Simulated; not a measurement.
# C4H2ClN3: results and run times by method

C4H2ClN3 (SMILES N#Cc1cnc(Cl)[nH]1) has 10 atoms, and is taken here as neutral and with spin multiplicity 1. A run at the CCSD(T)/def2-SVP level (126 basis functions) took 23 s, on 2 threads of an Intel Xeon at 2.7 GHz. Every run below took under a minute.

Neighbour distances include: C–Cl 1.72 Å, C–N 1.16 to 1.39 Å, C–C 1.39 to 1.42 Å, N–H 1.01 Å. Single points, run with an electronic-structure code. Each run used 2 threads of an Intel Xeon at 2.7 GHz.

| Method | Basis | Energy (hartree) | Correlation energy (hartree) | Wall time | Notes |
| --- | --- | --- | --- | --- | --- |
| MP2 | def2-TZVPP (287 functions) | −776.97263 | −1.38570 | 12 s | 12 frozen orbitals |
| CCSD(T) | def2-SVP (126 functions) | −776.26076 | −1.19292 | 23 s | 12 frozen orbitals |

No ratio is drawn from the two times, since the runs differ in settings.

Another geometry was used too. Neighbour distances include: C–Cl 1.69 Å, C–N 1.15 to 1.38 Å, C–C 1.38 to 1.40 Å, N–H 1.01 Å. Single point, run with an electronic-structure code. Settings: def2-SVP (126 functions); no search from other starts. r²SCAN-D4 took 2.1 s on 2 threads of an Intel Xeon at 2.7 GHz. Result: energy −777.47751 hartree.

The CCSD(T)/def2-SVP run was launched with `dft run input.yaml --threads 2 --pin off --max-ram 4350MiB --events-out events.jsonl --progress --plain --runs-dir runs`.

Each time is the wall time of a single run on a shared host, where other jobs can slow it. The times of the program are those of a development build of December 2026. Unless noted, its times include a search for a lower state from other starts. The results hold for the settings shown, and need not be converged.
